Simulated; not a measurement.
# What LDA and r²SCAN50 cost for CH5SeSi

CH5SeSi (SMILES C[SiH][SeH]) has 8 atoms, and is taken here as neutral and with spin multiplicity 4, which need not be its ground state. A run at the r²SCAN50/cc-pVTZ level (177 basis functions) finished in 33 s, on 4 threads of an Arm Neoverse V2. Every run below took under a minute.

Neighbour distances include: Si–Se 2.28 Å, Si–C 1.88 Å, Se–H 1.47 Å, Si–H 1.49 Å. Single point, run with an electronic-structure code. Settings: cc-pVTZ (177 functions); unrestricted. r²SCAN50 took 33 s on 4 threads of an Arm Neoverse V2. Result: energy −2731.94203 hartree.

Another geometry was used too. Neighbour distances include: Si–Se 2.28 Å, Si–C 1.84 Å, Se–H 1.51 Å, Si–H 1.53 Å. The geometry need not be a minimum. Single point with forces, computed with an electronic-structure code. Settings: def2-SVP (89 functions); unrestricted. LDA took 1.4 s on 4 threads of an Arm Neoverse V2. Result: energy −2726.53242 hartree, dipole 2.24 D.

The r²SCAN50/cc-pVTZ run was launched with `dft run in.yaml --threads 4 --pin off --events-out ev --progress --plain --max-ram 10444MiB`.

Each time is the wall time of a single run on a shared host, where other jobs can slow it. The times of the program are those of a development build of December 2026. Unless noted, its times include a search for a lower state from other starts. Results belong to these settings; their convergence is not shown here.
